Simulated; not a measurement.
# The cost of calculations on CH4O2Se

CH4O2Se (SMILES CO[Se]O) has 8 atoms, and is taken here as neutral and with spin multiplicity 1. A run at the r²SCAN-D4/def2-SVP level (94 basis functions) finished in 1.6 s, on 2 threads of an Arm Neoverse V1.

Neighbour distances: Se–O 1.80 Å, C–O 1.41 Å, O–H 0.96 Å, C–H 1.09 Å. Single points, computed with an electronic-structure code. Hardware for each run: 2 threads of an Arm Neoverse V1.
- r²SCAN-D4 (def2-SVP, 94 functions; no search from other starts): 1.6 s; energy −2591.91307 hartree
- HF (STO-3G, 37 functions): 0.18 s; energy −2560.90575 hartree

No ratio is drawn from the two times, since the runs differ in settings.

The r²SCAN-D4/def2-SVP run was launched with `dft run input.yaml --threads 2 --pin off --max-ram 4350MiB --events-out events.jsonl --progress --plain --runs-dir runs`.

Times are wall-clock times, each measured once on a shared host, where other jobs can slow it. The program was a development build of December 2026, and later builds may differ in speed. Unless noted, its times include a search for a lower state from other starts. Results belong to these settings; their convergence is not shown here.
